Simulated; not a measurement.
Timings for Rb4TlSbCl12: PBE and r²SCAN

The system is a crystal of composition Rb4TlSbCl12. A run at the r²SCAN level (18 atoms, 4×4×3 k mesh) needed 2.3 min, on 1 thread of an Intel Xeon Platinum 8259CL (Cascade Lake). Every run below took under five minutes.

Cell: 18 atoms, space group P4/mmm, edges of 7.500, 7.500 and 10.386 Å, angles of 90°, 32.45 Å³ per atom. Single points with forces, stress, populations and field gradients, computed with an electronic-structure code. Settings: a 4×4×3 k mesh; no spin polarisation. Hardware for each run: 1 thread of an Intel Xeon Platinum 8259CL (Cascade Lake).

Method  Basis        Gap (eV)  Pressure (GPa)  Largest force (eV/Å)  Wall time  Notes
PBE     PAW, 420 eV  0.92      0.0             0.108                 66 s       also fields on a grid
r²SCAN  PAW, 500 eV  1.24      −1.2            0.352                 2.3 min

No cost ratio is given, since the runs differ in settings.

The r²SCAN run was launched with:
    dft run input.yaml --threads 1 --pin off --max-ram 2560MiB --backend cpu --events-out ev --progress --plain --runs-dir out

Each time is the wall time of a single run on a shared host, where other jobs can slow it. The times of the program are those of a development build of December 2026. Gaps are read on the k mesh, which can miss the band edges. The results hold for the settings shown, and need not be converged.
